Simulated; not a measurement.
# Si2HF at 6 levels of theory: results, times and hardware

Si2HF has 4 atoms, and is taken here as neutral and with spin multiplicity 1. A run at the CCSD(T)/def2-TZVPP level (129 basis functions) finished in 4.8 s, on 2 threads of an Intel Xeon 6975P-C (Granite Rapids). Every run below took under ten seconds.

Neighbour distances: Si–Si 2.10 Å, Si–F 1.59 Å, Si–H 1.67 to 1.70 Å. Single points, computed with an electronic-structure code. Settings: def2-TZVPP (129 functions). Each run used 2 threads of an Intel Xeon 6975P-C (Granite Rapids).
- PBE-D4: 0.95 s; energy −679.06531 hartree
- r²SCAN-D4: 2.0 s; energy −679.35016 hartree
- B3LYP-D4: 1.0 s; energy −679.48737 hartree
- PBE0-D4: 1.3 s; energy −679.10669 hartree, HOMO–LUMO gap 3.55 eV
- ωB97M-V: 3.5 s; energy −679.38091 hartree
- CCSD(T) (11 frozen orbitals): 4.8 s; energy −678.40006 hartree, correlation energy −0.51963 hartree

On like hardware and at like settings, ωB97M-V took about 1.8 times as long as r²SCAN-D4, and CCSD(T) about 2.5 times.

The CCSD(T) run was launched with `dft run in.yaml --threads 2 --pin off --events-out ev --progress --plain --max-ram 4352MiB`.

Times are wall-clock times, each measured once on a host shared with other jobs, which makes it rough. The times of the program are those of a development build of December 2026. Unless noted, its times include a search for a lower state from other starts. The results hold for the settings shown, and need not be converged.
